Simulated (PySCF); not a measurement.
# C2H7ClSi2: results and run times by method

C2H7ClSi2 has 12 atoms, and is taken here as neutral and with spin multiplicity 1. An NMR calculation at the B3LYP/pcSseg-2 level (299 basis functions) needed 41 s in PySCF, on 1 thread of an Intel Xeon Platinum 8488C (Sapphire Rapids).

Neighbour distances include: Si–Si 2.64 Å, C–Cl 1.78 Å, Si–C 1.90 to 1.91 Å, Si–H 1.49 Å. NMR calculations, run with PySCF 2.14.0 (with in-house routines). Settings: pcSseg-2 (299 functions); density fitting.

| Method | Mean C shielding (ppm) | Mean H shielding (ppm) | HOMO–LUMO gap (eV) | Wall time | Hardware |
| --- | --- | --- | --- | --- | --- |
| OPBE | 174.4 | 27.70 | 5.17 | 53 s | 1 thread, Intel Xeon Platinum 8488C (Sapphire Rapids) |
| PBE | 168.5 | 27.65 | 4.99 | 53 s | 1 thread, Intel Xeon Platinum 8488C (Sapphire Rapids) |
| B3LYP | 168.2 | 28.07 | 6.58 | 41 s | 1 thread, Intel Xeon Platinum 8488C (Sapphire Rapids) |
| PBE0 | 174.9 | 27.87 | 7.00 | 60 s | 1 thread, Intel Xeon Platinum 8259CL (Cascade Lake) |

On like hardware and at like settings, B3LYP took about 0.77 times as long as PBE. A ratio under one can come from fewer iterations or a quieter host. No ratio to PBE is drawn for PBE0, since the runs differ in hardware.

Times are wall-clock times, each measured once on a host shared with other jobs, which makes it rough. Results belong to these settings; their convergence is not shown here.
